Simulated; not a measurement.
# Timings for La15GeO24: PBE, HSE06 and more

The system is a supercell of composition La15GeO24 with a charge of −1 per cell. A run at the HSE06 level (40 atoms, 1×1×1 shifted k mesh) needed 2.3 min, on 8 threads of an Arm Neoverse V1, building on an earlier run. Every run below took under five minutes.

Cell: 40 atoms, edges of 7.881, 7.881 and 12.376 Å, angles of 90°, 90° and 120°, 16.64 Å³ per atom. Single points with forces, computed with an electronic-structure code. Settings: a 1×1×1 shifted k mesh; no spin polarisation. Each run used 8 threads of an Arm Neoverse V1.

| Method | Basis | Gap (eV) | Largest force (eV/Å) | Wall time | Notes |
| --- | --- | --- | --- | --- | --- |
| LDA | PAW (an earlier set), 420 eV | 2.93 | 0.449 | 10 s |  |
| PBE | PAW (an earlier set), 550 eV | 3.03 | 0.011 | 12 s |  |
| r²SCAN | PAW (an earlier set), 500 eV | 3.32 | 0.439 | 16 s |  |
| HSE06 | PAW (an earlier set), 420 eV | 4.17 | 0.493 | 2.3 min | started from an earlier run; also populations and analysis of states |

No ratio to PBE is drawn for r²SCAN or HSE06, since the runs differ in settings. The gap is 1.24 eV wider with HSE06 than with LDA.

The HSE06 run was launched with `dft run input.yaml --threads 8 --pin off --max-ram 19783MiB --backend cpu --events-out ev --progress --plain --runs-dir out`.

Each time is the wall time of a single run on a shared host, where other jobs can slow it. The times of the program are those of a development build of December 2026. Gaps lie between the cell's highest filled and lowest empty level on the k mesh. The 1×1×1 mesh is coarse, and a denser one would cost more. Results belong to these settings; their convergence is not shown here.
